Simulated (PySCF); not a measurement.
# What B3LYP and PBE0 cost for C6H8B2

C6H8B2 (SMILES BC1=CC2C=C(B)C12) has 16 atoms, and is taken here as neutral and with spin multiplicity 1. An NMR calculation at the PBE0/pcSseg-1 level (176 basis functions) finished in 29 s in PySCF, on 1 thread of an Arm Neoverse V1.

Neighbour distances: C–C 1.35 to 1.55 Å, B–C 1.53 Å, C–H 1.08 to 1.09 Å, B–H 1.17 Å. NMR calculation with field gradients and a triplet excitation, run with PySCF 2.14.0 (with in-house routines). Settings: pcSseg-1 (176 functions); density fitting. PBE0 took 29 s on 1 thread of an Arm Neoverse V1. Result: mean C shielding 45.3 ppm, mean H shielding 25.06 ppm, HOMO–LUMO gap 4.96 eV.

Neighbour distances: C–C 1.35 to 1.55 Å, B–C 1.53 Å, C–H 1.08 to 1.09 Å, B–H 1.17 Å. Single point, run with PySCF 2.14.0 (with in-house routines). Settings: def2-SVP (152 functions); density fitting; continuum solvent, benzene. B3LYP took 16 s on 1 thread of an Arm Neoverse N1. Result: energy −282.79102 hartree, HOMO–LUMO gap 4.56 eV, dipole 2.82 D.

Each time is the wall time of a single run on a host shared with other jobs, which makes it rough. The results hold for the settings shown, and need not be converged.
